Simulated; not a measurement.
# TaSi3H9SO3: results and run times by method

TaSi3H9SO3 has 17 atoms, and is taken here with a charge of +1 and with spin multiplicity 2. A run at the PBE0-D4/def2-TZVP level (335 basis functions) took 16 s, on one NVIDIA H100 GPU and 2 threads of an AMD EPYC 7R13 (Zen 3), building on an earlier run.

Neighbour distances: Ta–S 2.35 Å, Ta–O 1.85 Å, Si–O 1.73 Å, Si–H 1.48 Å. Single points, computed with an electronic-structure code. Settings: def2-TZVP (335 functions); unrestricted; no search from other starts; core potential; started from an earlier run. Hardware for each run: one NVIDIA H100 GPU and 2 threads of an AMD EPYC 7R13 (Zen 3).
- PBE-D4: 19 s; energy −1554.14751 hartree
- PBE0-D4: 16 s; energy −1554.21409 hartree

No cost ratio is given, because of a start from an earlier run.

The PBE0-D4 run was launched with `dft run in.yaml --threads 2 --pin off --events-out ev --progress --plain --max-ram 32768MiB --backend cuda --devices 0, --max-vram 18GiB`.

Times are wall-clock times, each measured once on a host shared with other jobs, which makes it rough. Other jobs may have used the GPU too. The times of the program are those of a development build of December 2026. Results belong to these settings; their convergence is not shown here.
